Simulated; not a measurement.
# How long does CCSD(T) take for CH3AlOS?

CH3AlOS has 7 atoms, and is taken here as neutral and with spin multiplicity 1. A run at the CCSD(T)/def2-TZVPP level (188 basis functions) needed 17 s, on 2 threads of an Intel Xeon 6975P-C (Granite Rapids).

Neighbour distances include: C–S 1.64 Å, Al–O 1.69 Å, Al–C 1.77 Å, S–H 1.38 Å. Single points, run with an electronic-structure code. Settings: def2-TZVPP (188 functions). Each run used 2 threads of an Intel Xeon 6975P-C (Granite Rapids).

| Method | Energy (hartree) | Correlation energy (hartree) | HOMO–LUMO gap (eV) | Wall time | Notes |
| --- | --- | --- | --- | --- | --- |
| PBE-D4 | −755.29456 | – | – | 1.0 s |  |
| r²SCAN-D4 | −755.60962 | – | – | 1.8 s |  |
| B3LYP-D4 | −755.76934 | – | – | 1.3 s |  |
| PBE0-D4 | −755.33972 | – | 3.40 | 1.4 s |  |
| ωB97M-V | −755.63443 | – | – | 3.8 s |  |
| CCSD(T) | −754.59266 | −0.73119 | – | 17 s | 12 frozen orbitals |

On like hardware and at like settings, r²SCAN-D4 took about 1.8 times as long as PBE-D4, ωB97M-V about 3.8 times and CCSD(T) about 17 times.

The CCSD(T) run was launched with `dft run in.yaml --threads 2 --pin off --events-out ev --progress --plain --max-ram 4352MiB`.

Times are wall-clock times, each measured once on a shared host, where other jobs can slow it. The program was a development build of December 2026, and later builds may differ in speed. Unless noted, its times include a search for a lower state from other starts. The results hold for the settings shown, and need not be converged.
